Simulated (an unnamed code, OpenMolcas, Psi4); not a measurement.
# What PBE and CCSD(T) cost for C2H3AlF2

C2H3AlF2 (SMILES C=[CH][Al]([F])[F]) has 8 atoms, and is taken here as neutral and with spin multiplicity 3, which need not be its ground state. A run at the CCSD(T)/def2-SVP level (89 basis functions) took 39 s in the unnamed code, on 1 thread of an AMD EPYC 9R45 (Zen 5).

Neighbour distances: Al–F 1.64 Å, Al–C 1.92 Å, C–C 1.33 Å, C–H 1.09 Å. Single points, run with the unnamed code. Settings: def2-SVP (89 functions); unrestricted. Hardware for each run: 1 thread of an AMD EPYC 9R45 (Zen 5).

| Method | Energy (hartree) | Correlation energy (hartree) | Wall time | Notes |
| --- | --- | --- | --- | --- |
| BLYP | −519.75449 | – | 4.8 s |  |
| PBE | −519.37353 | – | 4.8 s |  |
| r²SCAN | −519.66343 | – | 8.7 s |  |
| HF | −518.00236 | – | 1.9 s |  |
| B3LYP | −519.83555 | – | 6.3 s |  |
| PBE0 | −519.41571 | – | 6.3 s |  |
| ωB97M-V | −519.70529 | – | 37 s |  |
| PBE-QIDH | −519.22242 | – | 6.9 s | 9 frozen orbitals |
| MP2 | −518.64951 | −0.64714 | 1.9 s | 9 frozen orbitals |
| RPA@PBE | −518.97939 | −1.02097 | 8.4 s | 9 frozen orbitals |
| CCSD(T) | −518.69750 | −0.69514 | 39 s | 9 frozen orbitals |

No ratio to PBE is drawn for the higher levels, because of different settings or searches for a lower state. MP2 gives 93 % of the correlation energy of CCSD(T).

The geometry is the same as above. Single points, computed with Psi4 1.11. Settings: def2-SVP (89 functions); unrestricted.

| Method | Energy (hartree) | Correlation energy (hartree) | Dipole (D) | Notes |
| --- | --- | --- | --- | --- |
| PBE | −519.37353 | – | 2.79 |  |
| r²SCAN | −519.66341 | – | 2.70 | also forces |
| HF | −517.91417 | – | 2.17 | also forces |
| ωB97M-V | −519.65254 | – | 2.26 |  |
| B2PLYP | −519.40685 | – | – | 9 frozen orbitals; density fitting for correlation |
| MP2 | −518.58561 | −0.67143 | – | 9 frozen orbitals |
| MP3 | −518.60478 | −0.69060 | – | 9 frozen orbitals |
| CCSD | −518.61992 | −0.70574 | – | 9 frozen orbitals |

MP2 gives 95 % of the correlation energy of CCSD.

The geometry is the same as above. Single points, computed with OpenMolcas 26.06. Settings: def2-SVP (89 functions); unrestricted. Each one ran with 1 thread of an Intel Xeon 6975P-C (Granite Rapids).

| Method | Energy (hartree) | Dipole (D) |
| --- | --- | --- |
| PBE | −519.37353 | 2.79 |
| r²SCAN | −519.66345 | 2.70 |
| HF | −518.00236 | 2.61 |
| PBE0 | −519.41571 | 2.75 |

The CCSD(T) run was launched with `dft run in.yaml --threads 1 --pin off --max-ram 3480MiB --events-out events.jsonl --progress --plain --runs-dir runs`.

Times are wall-clock times, each measured once on a shared host, where other jobs can slow it. The unnamed code was a development build of December 2026, and later builds may differ in speed. Unless noted, its times include a search for a lower state from other starts. The results hold for the settings shown, and need not be converged.
